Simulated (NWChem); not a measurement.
What HF and PBE0 cost for C2H2N3

C2H2N3 (SMILES c1c[n-]nn1) has 7 atoms, and is taken here with a charge of −1 and with spin multiplicity 1. A run at the PBE0/def2-SVP level (80 basis functions) finished in 26 s in NWChem, on 1 thread of an AMD EPYC 7B13 (Zen 3). Every run below took under five minutes.

Neighbour distances: N–N 1.32 Å, C–N 1.34 Å, C–C 1.39 Å, C–H 1.08 Å. Single points with forces, run with NWChem 7.3.0.

Method  Basis                    Energy (hartree)  Correlation energy (hartree)  HOMO–LUMO gap (eV)  Wall time  Hardware                         Notes
HF      6-31G** (80 functions)   −240.19543        –                             14.95               15 s       1 thread, AMD EPYC 7B13 (Zen 3)
B3LYP   6-31G* (79 functions)    −241.64731        –                             7.90                38 s       1 thread, AMD EPYC 7R43 (Zen 3)  Cartesian functions
PBE0    def2-SVP (80 functions)  −241.20207        –                             8.36                26 s       1 thread, AMD EPYC 7B13 (Zen 3)
ωB97X   6-31+G* (94 functions)   −241.61384        –                             9.68                1.7 min    1 thread, AMD EPYC 7B13 (Zen 3)
MP2     STO-3G (27 functions)    −237.32652        −0.28442                      –                   4.2 s      1 thread, AMD EPYC 7B13 (Zen 3)  5 frozen orbitals

No ratio to HF/6-31G** is drawn for the higher levels, since the runs differ in hardware or settings.

The PBE0/def2-SVP run was launched with:
    nwchem calc.nw > calc.out

Times are wall-clock times, each measured once on a shared host, where other jobs can slow it. Results belong to these settings; their convergence is not shown here.
